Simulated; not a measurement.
# What HF and r²SCAN cost for SiPHF2

SiPHF2 (SMILES FP(F)#[SiH]) has 5 atoms, and is taken here as neutral and with spin multiplicity 1. A run at the r²SCAN-D4/def2-SVP level (69 basis functions) took 1.1 s, on 2 threads of an Arm Neoverse V2. Every run below took under ten seconds.

Neighbour distances: Si–P 2.30 Å, P–F 1.64 Å, Si–H 1.50 Å. Single points, run with an electronic-structure code. Each run used 2 threads of an Arm Neoverse V2.

| Method | Basis | Energy (hartree) | HOMO–LUMO gap (eV) | Wall time | Notes |
| --- | --- | --- | --- | --- | --- |
| r²SCAN-D4 | def2-SVP (69 functions) | −830.59516 | 1.11 | 1.1 s | no search from other starts |
| HF | STO-3G (29 functions) | −819.08666 | – | 0.10 s |  |

No ratio is drawn from the two times, since the runs differ in settings.

The r²SCAN-D4/def2-SVP run was launched with `dft run input.yaml --threads 2 --pin off --max-ram 4350MiB --events-out events.jsonl --progress --plain --runs-dir runs`.

Times are wall-clock times, each measured once on a shared host, where other jobs can slow it. The times of the program are those of a development build of December 2026. Unless noted, its times include a search for a lower state from other starts. Results belong to these settings; their convergence is not shown here.
